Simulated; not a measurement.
# Timings for GeSi2H5: r²SCAN, CCSD(T) and more

GeSi2H5 (SMILES [SiH2]=[Ge-][SiH3]) has 8 atoms, and is taken here with a charge of −1 and with spin multiplicity 1. A run at the CCSD(T)/def2-SVPD level (126 basis functions) needed 11 s, on 2 threads of an Intel Xeon 6975P-C (Granite Rapids).

Neighbour distances: Ge–Si 2.27 to 2.45 Å, Si–H 1.52 to 1.53 Å. Single points, computed with an electronic-structure code. Each run used 2 threads of an Intel Xeon 6975P-C (Granite Rapids).

| Method | Basis | Energy (hartree) | Correlation energy (hartree) | HOMO–LUMO gap (eV) | Wall time | Notes |
| --- | --- | --- | --- | --- | --- | --- |
| PBE0 | def2-TZVPD (185 functions) | −2658.52347 | – | 3.71 | 4.5 s | also forces |
| MP2 | def2-TZVPPD (235 functions) | −2656.66939 | −0.52389 | – | 7.5 s | 19 frozen orbitals |
| CCSD(T) | def2-SVPD (126 functions) | −2656.20354 | −0.52317 | – | 11 s | 19 frozen orbitals |

No ratio to PBE0/def2-TZVPD is drawn for MP2/def2-TZVPPD or CCSD(T)/def2-SVPD, since the runs differ in settings.

Another geometry was used too. Neighbour distances: Ge–Si 2.20 to 2.32 Å, Si–H 1.49 to 1.50 Å. Single point, computed with an electronic-structure code. Settings: def2-SVPD (126 functions); no search from other starts. r²SCAN-D4 took 1.9 s on 2 threads of an Intel Xeon 6975P-C (Granite Rapids). Result: energy −2658.51124 hartree, HOMO–LUMO gap 2.60 eV.

The CCSD(T)/def2-SVPD run was launched with `dft run input.yaml --threads 2 --pin off --max-ram 4350MiB --events-out events.jsonl --progress --plain --runs-dir runs`.

Each time is the wall time of a single run on a shared host, where other jobs can slow it. The times of the program are those of a development build of December 2026. Unless noted, its times include a search for a lower state from other starts. Results belong to these settings; their convergence is not shown here.
